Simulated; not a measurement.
# AlBSi2H7 at 2 levels of theory: results, times and hardware

AlBSi2H7 has 11 atoms, and is taken here with a charge of +1 and with spin multiplicity 1. A run at the r²SCAN-D4/def2-SVP level (103 basis functions) needed 3.6 s, on 1 thread of an Intel Xeon Platinum 8259CL (Cascade Lake). Every run below took under ten seconds.

Neighbour distances include: Si–Si 2.49 Å, Al–Si 2.44 Å, B–Si 2.00 Å, Al–B 2.32 Å. Single points, run with an electronic-structure code. Each one ran with 1 thread of an Intel Xeon Platinum 8259CL (Cascade Lake).
- r²SCAN-D4 (def2-SVP, 103 functions; no search from other starts): 3.6 s; energy −849.76434 hartree, HOMO–LUMO gap 2.42 eV
- HF (STO-3G, 39 functions): 0.38 s; energy −838.45963 hartree

No cost ratio is given, since the runs differ in settings.

The r²SCAN-D4/def2-SVP run was launched with `dft run input.yaml --threads 1 --pin off --max-ram 2610MiB --events-out events.jsonl --progress --plain --runs-dir runs`.

Times are wall-clock times, each measured once on a host shared with other jobs, which makes it rough. The times of the program are those of a development build of December 2026. Unless noted, its times include a search for a lower state from other starts. The results hold for the settings shown, and need not be converged.
